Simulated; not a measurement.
The cost of calculations on CH8Al2OSi

CH8Al2OSi has 13 atoms, and is taken here as neutral and with spin multiplicity 1. A run at the CCSD(T)/def2-TZVPP level (300 basis functions) took 3.7 min, on 4 threads of an Arm Neoverse V1. Every run below took under five minutes.

Neighbour distances include: Al–Al 2.57 Å, Si–O 1.72 Å, Al–O 2.01 Å, Si–C 1.82 Å. Single points, computed with an electronic-structure code. Hardware for each run: 4 threads of an Arm Neoverse V1.

Method     Basis                       Energy (hartree)  Correlation energy (hartree)  HOMO–LUMO gap (eV)  Dipole (D)  Wall time  Notes
PBE-D4     def2-TZVPP (300 functions)  −892.04911        –                             2.77                3.57        3.7 s      also forces
r²SCAN-D4  def2-TZVPP (300 functions)  −892.47217        –                             3.17                3.67        7.0 s      also forces
B3LYP-D4   def2-TZVPP (300 functions)  −892.70742        –                             4.16                3.60        7.5 s      also forces
PBE0-D4    def2-TZVPP (300 functions)  −892.13794        –                             4.49                –           4.5 s
ωB97X-V    def2-TZVPP (300 functions)  −892.45519        –                             8.55                –           13 s
B2PLYP     def2-TZVPP (300 functions)  −892.16690        –                             –                   –           8.5 s      17 frozen orbitals
MP2        def2-QZVPP (564 functions)  −891.06963        −0.75559                      –                   –           35 s       17 frozen orbitals
CCSD(T)    def2-TZVPP (300 functions)  −891.07651        −0.79136                      –                   –           3.7 min    17 frozen orbitals

On like hardware and at like settings, r²SCAN-D4/def2-TZVPP took about 1.9 times as long as PBE-D4/def2-TZVPP, and B3LYP-D4/def2-TZVPP about 2.1 times. No ratio to PBE-D4/def2-TZVPP is drawn for the other higher levels, since the runs differ in settings.

The CCSD(T)/def2-TZVPP run was launched with:
    dft run in.yaml --threads 4 --pin off --events-out ev --progress --plain --max-ram 10444MiB

Each time is the wall time of a single run on a host shared with other jobs, which makes it rough. The program was a development build of December 2026, and later builds may differ in speed. Unless noted, its times include a search for a lower state from other starts. The results hold for the settings shown, and need not be converged.
